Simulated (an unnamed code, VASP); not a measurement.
# What r²SCAN cost for Na2SrTe2

The system is a crystal of composition Na2SrTe2. A relaxation of cell and atoms at the r²SCAN+rVV10 level (10 atoms, 4×4×4 k mesh) finished in 4.8 h in VASP, with 1 MPI rank on an Intel Xeon (Emerald Rapids).

Starting cell: 10 atoms, space group Ibam, edges of 8.125 Å, angles of 117.5°, 93.1° and 118.9°, 38.88 Å³ per atom. Relaxation of cell and atoms, computed with VASP 6.6.1. Settings: plane waves to 550 eV with PAW (Na_pv, Sr_sv, Te); a 4×4×4 k mesh; no spin polarisation. r²SCAN+rVV10 took 4.8 h with 1 MPI rank on an Intel Xeon (Emerald Rapids). Result: relaxed volume 39.12 Å³/atom, gap 2.40 eV.

The time of r²SCAN+rVV10 includes a first relaxation with PBE, which took 51 min.

Starting cell: 10 atoms, space group Ibam, edges of 8.209 Å, angles of 126°, 75.2° and 131.8°, 32.48 Å³ per atom. Relaxation of cell and atoms, run with the unnamed code. Settings: plane waves to 420 eV with PAW; a 4×4×4 k mesh; no spin polarisation; PBEsol. Result: relaxed volume 38.91 Å³/atom, gap 1.88 eV.

Each step of the r²SCAN+rVV10 run was launched with `mpirun -np 1 vasp_std > vasp.out`.

Each time is the wall time of a single run on a host shared with other jobs, which makes it rough. The unnamed code was a development build of December 2026. Gaps are read on the k mesh, which can miss the band edges. Results belong to these settings; their convergence is not shown here.
